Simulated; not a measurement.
# Si9H15 at 5 levels of theory: results, times and hardware

Si9H15 has 24 atoms, and is taken here as neutral and with spin multiplicity 2. A run at the MP2/def2-SVP level (237 basis functions) took 31 s, on 6 threads of an Intel Xeon at 2.5 GHz, building on an earlier run.

Neighbour distances: Si–Si 2.17 to 2.38 Å, Si–H 1.49 to 1.50 Å. Single points, run with an electronic-structure code. Settings: unrestricted; no search from other starts; started from an earlier run. Each run used 6 threads of an Intel Xeon at 2.5 GHz.
- BLYP-D4 (def2-TZVP, 423 functions): 30 s; energy −2614.46045 hartree
- PBE-D4 (def2-TZVP, 423 functions; also forces): 29 s; energy −2613.13307 hartree, dipole 0.23 D
- r²SCAN-D4 (def2-TZVP, 423 functions): 1.9 min; energy −2614.22332 hartree
- PBE0-D4 (def2-TZVP, 423 functions): 96 s; energy −2613.38944 hartree
- MP2 (def2-SVP, 237 functions; 45 frozen orbitals): 31 s; energy −2609.05845 hartree, correlation energy −0.85541 hartree

No ratio to PBE-D4/def2-TZVP is drawn for r²SCAN-D4/def2-TZVP, PBE0-D4/def2-TZVP or MP2/def2-SVP, since the runs differ in settings. ⟨S²⟩ of the unrestricted determinant reaches 1.25, against 0.75 for a pure spin state.

The MP2/def2-SVP run was launched with `dft run in.yaml --threads 6 --pin off --events-out ev --progress --plain --max-ram 7833MiB`.

Times are wall-clock times, each measured once on a host shared with other jobs, which makes it rough. The times of the program are those of a development build of December 2026. The results hold for the settings shown, and need not be converged.
